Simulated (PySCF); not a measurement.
LaN3H8O at 2 levels of theory: results, times and hardware

LaN3H8O has 13 atoms, and is taken here as neutral and with spin multiplicity 1. A run at the TPSSh level (129 basis functions) finished in 16 s in PySCF, on 2 threads of an Intel Xeon Platinum 8488C (Sapphire Rapids), building on an earlier run.

Neighbour distances: La–O 2.61 Å, La–N 2.31 to 2.32 Å, O–H 0.96 Å, N–H 1.02 Å. Single points with forces, computed with PySCF 2.14.0. Settings: La lcecp-1-SVP with ECP46, N def2-SVP, H def2-SVP, O def2-SVP (129 functions); density fitting; started from an earlier run. Hardware for each run: 2 threads of an Intel Xeon Platinum 8488C (Sapphire Rapids).

Method  Energy (hartree)  HOMO–LUMO gap (eV)  Dipole (D)  Wall time
r²SCAN  −275.67705        3.71                4.44        17 s
TPSSh   −275.79987        3.89                4.43        16 s

No ratio is drawn from the two times, because of a start from an earlier run.

The TPSSh run was launched with:
    OMP_NUM_THREADS=2 python run.py

Times are wall-clock times, each measured once on a host shared with other jobs, which makes it rough. The results hold for the settings shown, and need not be converged.
